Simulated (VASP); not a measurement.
# PaOs at 2 levels of theory: results, times and hardware

The system is a crystal of composition PaOs. A run at the r²SCAN level (2 atoms, 10×10×10 k mesh) needed 16 min in VASP, with 1 MPI rank on an AMD EPYC (Zen 5).

Cell: 2 atoms, space group Pm-3m, edges of 3.436 Å, angles of 90°, 20.28 Å³ per atom. Single point with populations, computed with VASP 6.6.1. Settings: plane waves to 800 eV with PAW (Os, Pa); a 10×10×10 k mesh; spin-polarised. r²SCAN took 16 min with 1 MPI rank on an AMD EPYC (Zen 5). Result: no gap, pressure 0.4 GPa, net moment 0.48 μB.

The time of r²SCAN includes a first step with PBE, which took 1.8 min.

Another cell: 2 atoms, space group Pm-3m, edges of 3.450 Å, angles of 90°, 20.52 Å³ per atom. Single point with populations, run with VASP 6.6.1. Settings: plane waves to 600 eV with PAW (Os, Pa); a 6×6×6 k mesh; spin-polarised. PBE took 28 s with 1 MPI rank on an Intel Xeon. Result: no gap, pressure 0.3 GPa.

Each step of the r²SCAN run was launched with `mpirun -np 1 vasp_std > vasp.out`.

Times are wall-clock times, each measured once on a host shared with other jobs, which makes it rough. Results belong to these settings; their convergence is not shown here.
